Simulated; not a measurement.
# CH5ClSn: results and run times by method

CH5ClSn has 8 atoms, and is taken here with a charge of +1 and with spin multiplicity 2. A run at the PBE0-D4/def2-TZVP level (148 basis functions) finished in 6.0 s, on 4 threads of an Arm Neoverse V2, building on an earlier run. Every run below took under ten seconds.

Neighbour distances: Sn–Cl 2.35 Å, Sn–C 2.13 Å, Sn–H 1.71 Å, C–H 1.09 Å. Single points, computed with an electronic-structure code. Settings: def2-TZVP (148 functions); unrestricted; no search from other starts; core potential; started from an earlier run. Each run used 4 threads of an Arm Neoverse V2.

| Method | Energy (hartree) | Wall time |
| --- | --- | --- |
| PBE-D4 | −715.05508 | 2.3 s |
| r²SCAN-D4 | −715.32621 | 6.0 s |
| PBE0-D4 | −715.10146 | 6.0 s |

No ratio to PBE-D4 is drawn for r²SCAN-D4 or PBE0-D4, because of a start from an earlier run.

The PBE0-D4 run was launched with `dft run in.yaml --threads 4 --pin off --events-out ev --progress --plain --max-ram 3916MiB`.

Times are wall-clock times, each measured once on a host shared with other jobs, which makes it rough. The program was a development build of December 2026, and later builds may differ in speed. The results hold for the settings shown, and need not be converged.
